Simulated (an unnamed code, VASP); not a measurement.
CsTl2H3 at 2 levels of theory: results, times and hardware

The system is a crystal of composition CsTl2H3. A relaxation of cell and atoms at the r²SCAN+rVV10 level (6 atoms, 6×6×4 k mesh) took 42 min in VASP, with 1 MPI rank on an AMD EPYC (Zen 5).

Starting cell: 6 atoms, space group P-3m1, edges of 3.957, 3.957 and 8.693 Å, angles of 90°, 90° and 120°, 19.65 Å³ per atom. Relaxation of cell and atoms, run with VASP 6.6.1. Settings: plane waves to 550 eV with PAW (Cs_sv, H, Tl_d); a 6×6×4 k mesh; no spin polarisation. r²SCAN+rVV10 took 42 min with 1 MPI rank on an AMD EPYC (Zen 5). Result: relaxed volume 20.63 Å³/atom, no gap.

The time of r²SCAN+rVV10 includes a first relaxation with PBE, which took 6.7 min.

Starting cell: 6 atoms, space group P-3m1, edges of 4.074, 4.074 and 9.971 Å, angles of 90°, 90° and 120°, 23.88 Å³ per atom. Relaxation of cell and atoms, computed with the unnamed code. Further output: fields on a grid. Settings: plane waves to 420 eV with PAW; a 6×6×2 k mesh; no spin polarisation; PBEsol. Result: relaxed volume 19.65 Å³/atom, no gap.

Each step of the r²SCAN+rVV10 run was launched with:
    mpirun -np 1 vasp_std > vasp.out

Each time is the wall time of a single run on a host shared with other jobs, which makes it rough. The results hold for the settings shown, and need not be converged.
